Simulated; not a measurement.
# Timings for C3H4N: r²SCAN, CCSD(T) and more

C3H4N (SMILES C=C1C[N-]1) has 8 atoms, and is taken here with a charge of −1 and with spin multiplicity 1. A run at the CCSD(T)/def2-SVPD level (112 basis functions) took 6.9 s, on 2 threads of an Intel Xeon Platinum 8259CL (Cascade Lake). Every run below took under ten seconds.

Neighbour distances: C–N 1.32 to 1.49 Å, C–C 1.37 to 1.46 Å, C–H 1.09 to 1.11 Å. Single points, run with an electronic-structure code. Hardware for each run: 2 threads of an Intel Xeon Platinum 8259CL (Cascade Lake).

| Method | Basis | Energy (hartree) | Correlation energy (hartree) | Wall time | Notes |
| --- | --- | --- | --- | --- | --- |
| MP2 | def2-TZVPPD (216 functions) | −171.05227 | −0.71313 | 3.6 s | 4 frozen orbitals |
| CCSD(T) | def2-SVPD (112 functions) | −170.81226 | −0.66071 | 6.9 s | 4 frozen orbitals |

No cost ratio is given, since the runs differ in settings.

Another geometry was used too. Neighbour distances: C–N 1.32 to 1.47 Å, C–C 1.34 to 1.46 Å, C–H 1.08 to 1.10 Å. Single point, run with an electronic-structure code. Settings: def2-SVPD (112 functions); no search from other starts. r²SCAN-D4 took 1.4 s on 2 threads of an Intel Xeon Platinum 8259CL (Cascade Lake). Result: energy −171.18358 hartree.

The CCSD(T)/def2-SVPD run was launched with `dft run input.yaml --threads 2 --pin off --max-ram 4350MiB --events-out events.jsonl --progress --plain --runs-dir runs`.

Times are wall-clock times, each measured once on a host shared with other jobs, which makes it rough. The program was a development build of December 2026, and later builds may differ in speed. Unless noted, its times include a search for a lower state from other starts. Results belong to these settings; their convergence is not shown here.
